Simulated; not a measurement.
# Timings for InSi2H3Cl: HF and r²SCAN

InSi2H3Cl has 7 atoms, and is taken here as neutral and with spin multiplicity 2. A run at the r²SCAN-D4/def2-SVP level (95 basis functions) took 2.4 s, on 2 threads of an Intel Xeon 6975P-C (Granite Rapids).

Neighbour distances: In–Cl 2.46 Å, In–Si 3.09 Å, Si–Si 2.25 Å, Si–H 1.48 to 1.51 Å. Single points, computed with an electronic-structure code. Settings: unrestricted. Each run used 2 threads of an Intel Xeon 6975P-C (Granite Rapids).

| Method | Basis | Energy (hartree) | Wall time | Notes |
| --- | --- | --- | --- | --- |
| r²SCAN-D4 | def2-SVP (95 functions) | −1230.76355 | 2.4 s | no search from other starts; core potential |
| HF | STO-3G (57 functions) | −6710.34107 | 2.5 s |  |

No cost ratio is given, since the runs differ in settings.

The r²SCAN-D4/def2-SVP run was launched with `dft run input.yaml --threads 2 --pin off --max-ram 4350MiB --events-out events.jsonl --progress --plain --runs-dir runs`.

Each time is the wall time of a single run on a shared host, where other jobs can slow it. The times of the program are those of a development build of December 2026. Unless noted, its times include a search for a lower state from other starts. The results hold for the settings shown, and need not be converged.
